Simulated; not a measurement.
# Timings for Li2Br2: PBE, PBE0 and more

Li2Br2 has 4 atoms, and is taken here as neutral and with spin multiplicity 3, which need not be its ground state. A run at the PBE0-D4/def2-TZVP level (124 basis functions) finished in 4.8 s, on 4 threads of an Arm Neoverse V2. Every run below took under ten seconds.

Neighbour distances: Li–Br 2.36 Å, Li–Li 2.70 Å. Single points, computed with an electronic-structure code. Settings: def2-TZVP (124 functions); unrestricted; no search from other starts. Each run used 4 threads of an Arm Neoverse V2.

| Method | Energy (hartree) | Wall time | Notes |
| --- | --- | --- | --- |
| PBE-D4 | −5162.56779 | 1.9 s | started from an earlier run |
| r²SCAN-D4 | −5163.33908 | 6.0 s | started from an earlier run |
| PBE0-D4 | −5162.74092 | 4.8 s |  |

No ratio to PBE-D4 is drawn for r²SCAN-D4 or PBE0-D4, because of different settings or a start from an earlier run.

The PBE0-D4 run was launched with `dft run in.yaml --threads 4 --pin off --events-out ev --progress --plain --max-ram 3916MiB`.

Times are wall-clock times, each measured once on a host shared with other jobs, which makes it rough. The program was a development build of December 2026, and later builds may differ in speed. The results hold for the settings shown, and need not be converged.
